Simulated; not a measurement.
How long does ωB97M-V take for ZnSi2H6O2?

ZnSi2H6O2 (SMILES [SiH3][O][Zn][O][SiH3]) has 11 atoms, and is taken here as neutral and with spin multiplicity 3, which need not be its ground state. A run at the ωB97M-V/def2-TZVP level (220 basis functions) needed 3.0 min, on 2 threads of an AMD EPYC 7R13 (Zen 3). Every run below took under five minutes.

Neighbour distances: Zn–O 1.75 Å, Si–O 1.63 Å, Si–H 1.49 Å. Single point with forces, computed with an electronic-structure code. Settings: def2-TZVP (220 functions); unrestricted; scalar-relativistic. ωB97M-V took 3.0 min on 2 threads of an AMD EPYC 7R13 (Zen 3). Result: energy −2526.59634 hartree, dipole 4.88 D.

Another geometry was used too. Neighbour distances: Zn–O 1.61 to 1.95 Å, Si–O 1.53 to 1.72 Å, Si–H 1.38 to 1.52 Å. The geometry need not be a minimum. Single point with forces, computed with an electronic-structure code. Settings: def2-TZVP (220 functions); unrestricted; density fitting. r²SCAN0-D3(BJ)-ATM took 64 s on 2 threads of an AMD EPYC 7R13 (Zen 3). Result: energy −2512.19188 hartree, dipole 4.70 D.

The ωB97M-V run was launched with:
    dft run in.yaml --threads 2 --pin off --events-out ev --progress --plain --max-ram 32768MiB --backend cpu

Times are wall-clock times, each measured once on a shared host, where other jobs can slow it. The program was a development build of December 2026, and later builds may differ in speed. Unless noted, its times include a search for a lower state from other starts. The results hold for the settings shown, and need not be converged.
